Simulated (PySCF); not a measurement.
# The cost of calculations on C5H11NO2

C5H11NO2 (SMILES CCNC(=O)COC) has 19 atoms, and is taken here as neutral and with spin multiplicity 1. An NMR calculation at the PBE0/pcSseg-1 level (191 basis functions) finished in 37 s in PySCF, on 1 thread of an Arm Neoverse V1. Every run below took under a minute.

Neighbour distances include: C–O 1.21 to 1.41 Å, C–N 1.34 to 1.44 Å, C–C 1.52 to 1.53 Å, N–H 1.01 Å. NMR calculations with field gradients, computed with PySCF 2.14.0 (with in-house routines). Settings: density fitting. Hardware for each run: 1 thread of an Arm Neoverse V1.
- B97-2 (6-31G, 94 functions): 25 s; mean C shielding 133.4 ppm, mean H shielding 29.91 ppm, HOMO–LUMO gap 7.78 eV
- PBE0 (pcSseg-1, 191 functions; also fields on a grid): 37 s; mean C shielding 115.3 ppm, mean H shielding 28.57 ppm, HOMO–LUMO gap 8.19 eV

No cost ratio is given, since the runs differ in settings.

Times are wall-clock times, each measured once on a host shared with other jobs, which makes it rough. The results hold for the settings shown, and need not be converged.
